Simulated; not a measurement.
# La2O3: results and run times by method

La2O3 has 5 atoms, and is taken here as neutral and with spin multiplicity 1. A run at the CCSD(T)/def2-TZVPP level (205 basis functions) took 2.7 min, on 4 threads of an Arm Neoverse V2, building on an earlier run. Every run below took under five minutes.

Neighbour distances: La–La 3.32 Å, La–O 2.13 to 2.41 Å, O–O 1.45 Å. Single points, computed with an electronic-structure code. Settings: no search from other starts; core potential; started from an earlier run. Each run used 4 threads of an Arm Neoverse V2.
- PBE-D4 (def2-TZVP, 173 functions; also forces): 2.9 s; energy −288.83033 hartree, HOMO–LUMO gap 0.63 eV, dipole 2.55 D
- r²SCAN-D4 (def2-TZVP, 173 functions): 5.5 s; energy −288.92127 hartree, HOMO–LUMO gap 0.75 eV
- BHLYP-D4 (def2-TZVP, 173 functions): 2.9 s; energy −288.70112 hartree, HOMO–LUMO gap 2.09 eV
- PBE0-D4 (def2-TZVP, 173 functions): 2.9 s; energy −288.74837 hartree, HOMO–LUMO gap 1.42 eV
- ωB97X-V (def2-TZVP, 173 functions): 11 s; energy −288.84201 hartree, HOMO–LUMO gap 3.65 eV
- CCSD(T) (def2-TZVPP, 205 functions; 3 frozen orbitals): 2.7 min; energy −288.29602 hartree, correlation energy −1.28815 hartree

No ratio to PBE-D4/def2-TZVP is drawn for the higher levels, since the runs differ in settings.

The CCSD(T)/def2-TZVPP run was launched with `dft run in.yaml --threads 4 --pin off --events-out ev --progress --plain --max-ram 4787MiB`.

Each time is the wall time of a single run on a shared host, where other jobs can slow it. The program was a development build of December 2026, and later builds may differ in speed. Results belong to these settings; their convergence is not shown here.
